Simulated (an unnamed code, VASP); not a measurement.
# The cost of calculations on AgTlTe2

The system is a crystal of composition AgTlTe2. A relaxation of cell and atoms at the r²SCAN+rVV10 level (8 atoms, 6×4×4 k mesh) took 2.9 min in the unnamed code, on 4 threads of an Arm Neoverse V2.

Starting cell: 8 atoms, space group Pmn2_1, edges of 4.627, 9.288 and 6.388 Å, angles of 90°, 34.31 Å³ per atom. Relaxation of cell and atoms, computed with the unnamed code. Further output: fields on a grid. Settings: plane waves to 500 eV with PAW; a 6×4×4 k mesh; no spin polarisation. r²SCAN+rVV10 took 2.9 min on 4 threads of an Arm Neoverse V2. Result: relaxed volume 34.68 Å³/atom, no gap.

The cell is the same as at the start above. Single point with forces and stress, computed with VASP 6.6.1. Settings: plane waves to 500 eV with PAW (Ag, Te, Tl_d); a 6×2×4 k mesh; no spin polarisation; PBEsol. Result: no gap, pressure 0.0 GPa, largest force 0.006 eV/Å.

The r²SCAN+rVV10 run was launched with `dft run input.yaml --threads 4 --pin off --max-ram 4608MiB --backend cpu --events-out ev --progress --plain --runs-dir out`.

Each time is the wall time of a single run on a host shared with other jobs, which makes it rough. The times of the unnamed code are those of a development build of December 2026. Results belong to these settings; their convergence is not shown here.
